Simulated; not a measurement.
Si2TeClF at 4 levels of theory: results, times and hardware

Si2TeClF (SMILES F[Si]1=[Si](Cl)[Te]1) has 5 atoms, and is taken here as neutral and with spin multiplicity 1. A run at the CCSD(T)/def2-SVP level (94 basis functions) finished in 14 s, on 1 thread of an AMD EPYC 7R43 (Zen 3). Every run below took under a minute.

Neighbour distances: Si–Te 2.38 to 2.88 Å, Si–Cl 2.07 Å, Si–Si 2.45 Å, Si–F 1.64 Å. Single points, run with an electronic-structure code. Settings: core potential. Each one ran with 1 thread of an AMD EPYC 7R43 (Zen 3).

Method   Basis                       Energy (hartree)  Correlation energy (hartree)  HOMO–LUMO gap (eV)  Dipole (D)  Wall time  Notes
PBE0     def2-TZVPD (231 functions)  −1406.75496       –                             3.67                1.01        25 s       also forces
MP2      def2-TZVPP (207 functions)  −1405.07089       −1.11280                      –                   –           14 s       20 frozen orbitals
CCSD(T)  def2-SVP (94 functions)     −1404.11009       −0.66120                      –                   –           14 s       20 frozen orbitals

No ratio to PBE0/def2-TZVPD is drawn for MP2/def2-TZVPP or CCSD(T)/def2-SVP, since the runs differ in settings.

Another geometry was used too. Neighbour distances: Si–Te 2.42 to 2.82 Å, Si–Cl 2.13 Å, Si–Si 2.30 Å, Si–F 1.65 Å. Single point, computed with an electronic-structure code. Settings: def2-SVP (94 functions); no search from other starts; core potential. r²SCAN-D4 took 3.6 s on 1 thread of an AMD EPYC 7R43 (Zen 3). Result: energy −1406.70483 hartree, HOMO–LUMO gap 1.99 eV.

The CCSD(T)/def2-SVP run was launched with:
    dft run input.yaml --threads 1 --pin off --max-ram 2610MiB --events-out events.jsonl --progress --plain --runs-dir runs

Times are wall-clock times, each measured once on a shared host, where other jobs can slow it. The times of the program are those of a development build of December 2026. Unless noted, its times include a search for a lower state from other starts. The results hold for the settings shown, and need not be converged.
